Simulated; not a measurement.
# How long does RPA@PBE take for Tl2Br3?

Tl2Br3 has 5 atoms, and is taken here as neutral and with spin multiplicity 2. A run at the RPA@PBE/def2-TZVP level (244 basis functions) took 24 s, on 4 threads of an Arm Neoverse V1, building on an earlier run.

Neighbour distances: Tl–Br 2.92 to 3.17 Å, Br–Br 2.89 Å. Single points, run with an electronic-structure code. Settings: def2-TZVP (244 functions); unrestricted; no search from other starts; core potential; started from an earlier run. Each run used 4 threads of an Arm Neoverse V1.

| Method | Energy (hartree) | Correlation energy (hartree) | Dipole (D) | Wall time | Notes |
| --- | --- | --- | --- | --- | --- |
| PBE-D4 | −8066.62669 | – | 0.11 | 12 s | also forces |
| revPBE-D4 | −8067.22120 | – | – | 11 s |  |
| r²SCAN-D4 | −8067.82078 | – | – | 23 s |  |
| HF | −8060.46308 | – | – | 23 s |  |
| HSE06-D4 | −8066.82333 | – | – | 19 s |  |
| PBE0-D4 | −8066.81075 | – | – | 21 s |  |
| MP2 | −8062.03226 | −1.56918 | – | 31 s | 35 frozen orbitals |
| RPA@PBE | −8062.51160 | −2.13538 | – | 24 s | 35 frozen orbitals |

No ratio to PBE-D4 is drawn for the higher levels, since the runs differ in settings.

The RPA@PBE run was launched with `dft run in.yaml --threads 4 --pin off --events-out ev --progress --plain --max-ram 4787MiB`.

Times are wall-clock times, each measured once on a shared host, where other jobs can slow it. The program was a development build of December 2026, and later builds may differ in speed. The results hold for the settings shown, and need not be converged.
